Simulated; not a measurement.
# AlB5: results and run times by method

AlB5 has 6 atoms, and is taken here as neutral and with spin multiplicity 1. A run at the CCSD(T)/def2-TZVPP level (197 basis functions) took 2.1 min, on 4 threads of an Arm Neoverse N1, building on an earlier run. Every run below took under five minutes.

Neighbour distances: Al–B 2.02 to 2.37 Å, B–B 1.54 to 1.58 Å. Single points, run with an electronic-structure code. Settings: no search from other starts; started from an earlier run. Hardware for each run: 4 threads of an Arm Neoverse N1.
- PBE-D4 (def2-TZVP, 192 functions; also forces): 3.1 s; energy −366.09285 hartree, HOMO–LUMO gap 0.04 eV, dipole 2.20 D
- r²SCAN-D4 (def2-TZVP, 192 functions): 5.0 s; energy −366.30087 hartree, HOMO–LUMO gap 0.24 eV
- HF (def2-TZVP, 192 functions): 4.8 s; energy −365.00726 hartree, HOMO–LUMO gap 6.37 eV
- PBE0-D4 (def2-TZVP, 192 functions): 4.5 s; energy −366.11498 hartree, HOMO–LUMO gap 1.55 eV
- B2PLYP (def2-TZVP, 192 functions; 10 frozen orbitals): 7.0 s; energy −366.15871 hartree
- CCSD(T) (def2-TZVPP, 197 functions; 10 frozen orbitals): 2.1 min; energy −365.62117 hartree, correlation energy −0.61380 hartree

No ratio to PBE-D4/def2-TZVP is drawn for the higher levels, since the runs differ in settings. The T1 diagnostic reaches 0.055, so coupled cluster is less dependable here than usual.

The CCSD(T)/def2-TZVPP run was launched with `dft run in.yaml --threads 4 --pin off --events-out ev --progress --plain --max-ram 3916MiB`.

Each time is the wall time of a single run on a shared host, where other jobs can slow it. The times of the program are those of a development build of December 2026. The results hold for the settings shown, and need not be converged.
